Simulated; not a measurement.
How long does PBE0 take for C12H10O2?

C12H10O2 (SMILES Oc1ccc(Oc2ccccc2)cc1) has 24 atoms, and is taken here as neutral and with spin multiplicity 3, which need not be its ground state. A run at the PBE0-D4/def2-SVP level (246 basis functions) took 25 s, on 4 threads of an Arm Neoverse V1. Every run below took under five minutes.

Neighbour distances: C–O 1.36 to 1.38 Å, C–C 1.40 to 1.41 Å, O–H 0.98 Å, C–H 1.10 Å. Single points, run with an electronic-structure code. Settings: no search from other starts. Each run used 4 threads of an Arm Neoverse V1.

Method         Basis                        Energy (hartree)  Dipole (D)  Wall time  Notes
PBE-D4         def2-SVP (246 functions)     −612.44854        –           13 s       unrestricted; started from an earlier run
revPBE-D3(BJ)  aug-cc-pVDZ (412 functions)  −613.58703        –           81 s       restricted open-shell
B3LYP          6-31G* (216 functions)       −613.58513        2.04        24 s       unrestricted; also forces
PBE0-D4        def2-SVP (246 functions)     −612.47620        –           25 s       unrestricted

No ratio to PBE-D4/def2-SVP is drawn for B3LYP/6-31G* or PBE0-D4/def2-SVP, since the runs differ in settings.

The PBE0-D4/def2-SVP run was launched with:
    dft run in.yaml --threads 4 --pin off --events-out ev --progress --plain --max-ram 6963MiB

Times are wall-clock times, each measured once on a host shared with other jobs, which makes it rough. The program was a development build of December 2026, and later builds may differ in speed. The results hold for the settings shown, and need not be converged.
